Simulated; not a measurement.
# CH6SeSi2: results and run times by method

CH6SeSi2 (SMILES [SeH][SiH]1C[SiH2]1) has 10 atoms, and is taken here as neutral and with spin multiplicity 1. A run at the CCSD(T)/def2-TZVPP level (247 basis functions) finished in 3.0 min, on 4 threads of an Arm Neoverse V1. Every run below took under five minutes.

Neighbour distances include: Si–Se 2.27 Å, Si–Si 2.24 Å, Si–C 1.89 to 1.90 Å, Se–H 1.47 Å. Single points, run with an electronic-structure code. Hardware for each run: 4 threads of an Arm Neoverse V1.

| Method | Basis | Energy (hartree) | Correlation energy (hartree) | HOMO–LUMO gap (eV) | Dipole (D) | Wall time | Notes |
| --- | --- | --- | --- | --- | --- | --- | --- |
| PBE-D4 | def2-TZVPP (247 functions) | −3021.56899 | – | 4.49 | 1.16 | 3.0 s | also forces |
| r²SCAN-D4 | def2-TZVPP (247 functions) | −3022.19311 | – | 4.98 | 1.23 | 6.5 s | also forces |
| B3LYP-D4 | def2-TZVPP (247 functions) | −3022.37283 | – | 5.98 | 1.11 | 6.5 s | also forces |
| PBE0-D4 | def2-TZVPP (247 functions) | −3021.71031 | – | 6.36 | – | 4.2 s |  |
| ωB97X-V | def2-TZVPP (247 functions) | −3021.95385 | – | 10.60 | – | 9.5 s |  |
| B2PLYP | def2-TZVPP (247 functions) | −3021.61272 | – | – | – | 7.0 s | 20 frozen orbitals |
| MP2 | def2-QZVPP (466 functions) | −3020.17806 | −1.02190 | – | – | 29 s | 20 frozen orbitals |
| CCSD(T) | def2-TZVPP (247 functions) | −3019.85667 | −0.76723 | – | – | 3.0 min | 20 frozen orbitals |

With matching settings and hardware, r²SCAN-D4/def2-TZVPP took about 2.2 times as long as PBE-D4/def2-TZVPP, and B3LYP-D4/def2-TZVPP about 2.2 times. No ratio to PBE-D4/def2-TZVPP is drawn for the other higher levels, since the runs differ in settings.

The CCSD(T)/def2-TZVPP run was launched with `dft run in.yaml --threads 4 --pin off --events-out ev --progress --plain --max-ram 10444MiB`.

Times are wall-clock times, each measured once on a shared host, where other jobs can slow it. The times of the program are those of a development build of December 2026. Unless noted, its times include a search for a lower state from other starts. The results hold for the settings shown, and need not be converged.
